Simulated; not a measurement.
# TiHOIClF: results and run times by method

TiHOIClF (SMILES [OH][Ti]([F])([Cl])[I]) has 6 atoms, and is taken here as neutral and with spin multiplicity 3, which need not be its ground state. A run at the MP2/def2-TZVP level (200 basis functions) finished in 65 s, on 4 threads of an Arm Neoverse V1.

Neighbour distances include: Ti–I 2.56 Å, Ti–Cl 2.18 Å, Ti–F 1.74 Å, Ti–O 1.75 Å. Single points, run with an electronic-structure code. Settings: unrestricted. Hardware for each run: 4 threads of an Arm Neoverse V1.

| Method | Basis | Energy (hartree) | Correlation energy (hartree) | Dipole (D) | Wall time | Notes |
| --- | --- | --- | --- | --- | --- | --- |
| B97M-V | x2c-TZVPPall (242 functions) | −8605.62444 | – | 4.13 | 68 s | also forces |
| MP2 | def2-TZVP (200 functions) | −1781.45611 | −1.73466 | – | 65 s | no frozen orbitals; core potential |

No cost ratio is given, since the runs differ in settings.

The MP2/def2-TZVP run was launched with `dft run in.yaml --threads 4 --pin off --events-out ev --progress --plain --max-ram 10444MiB`.

Each time is the wall time of a single run on a shared host, where other jobs can slow it. The times of the program are those of a development build of December 2026. Unless noted, its times include a search for a lower state from other starts. Results belong to these settings; their convergence is not shown here.
